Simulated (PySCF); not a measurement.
What KT2 and PBE0 cost for C8H5FOS

C8H5FOS (SMILES Oc1cc2cc(F)ccc2s1) has 16 atoms, and is taken here as neutral and with spin multiplicity 1. A run at the PBE0/def2-SVP level (183 basis functions) needed 23 s in PySCF, on 1 thread of an Arm Neoverse N1.

Neighbour distances include: C–S 1.74 to 1.76 Å, C–F 1.35 Å, C–O 1.34 Å, C–C 1.35 to 1.42 Å. Single point, computed with PySCF 2.14.0 (with in-house routines). Settings: def2-SVP (183 functions); density fitting; continuum solvent, dimethylsulfoxide. PBE0 took 23 s on 1 thread of an Arm Neoverse N1. Result: energy −879.97842 hartree, HOMO–LUMO gap 5.58 eV, dipole 3.59 D.

The geometry is the same as above. NMR calculation with field gradients and fields on a grid, run with PySCF 2.14.0 (with in-house routines). Settings: pcSseg-1 (219 functions); density fitting; continuum solvent, dimethylsulfoxide. KT2 took 66 s on 1 thread of an Arm Neoverse N1. Result: mean C shielding 60.1 ppm, mean H shielding 24.69 ppm, HOMO–LUMO gap 3.83 eV.

Times are wall-clock times, each measured once on a shared host, where other jobs can slow it. The results hold for the settings shown, and need not be converged.
